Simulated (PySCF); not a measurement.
# Timings for C5H6ClF: HCTH407 and PBE0

C5H6ClF (SMILES C=CCC(F)=CCl) has 13 atoms, and is taken here as neutral and with spin multiplicity 1. A TDDFT calculation at the PBE0/def2-SVPD level (198 basis functions) needed 26 s in PySCF, on 1 thread of an Arm Neoverse V2. Every run below took under a minute.

Neighbour distances: C–Cl 1.72 Å, C–F 1.35 Å, C–C 1.32 to 1.50 Å, C–H 1.08 to 1.09 Å. TDDFT calculations with polarisability, computed with PySCF 2.14.0 (with in-house routines). Settings: density fitting. Each run used 1 thread of an Arm Neoverse V2.
- HCTH407 (6-311G**, 170 functions; 6 singlets and 5 triplets): 25 s; lowest singlet excitation 5.08 eV, HOMO–LUMO gap 4.80 eV
- PBE0 (def2-SVPD, 198 functions; 6 singlets and 2 triplets): 26 s; lowest singlet excitation 5.88 eV, HOMO–LUMO gap 6.84 eV

No ratio is drawn from the two times, since the runs differ in settings.

Times are wall-clock times, each measured once on a host shared with other jobs, which makes it rough. The results hold for the settings shown, and need not be converged.
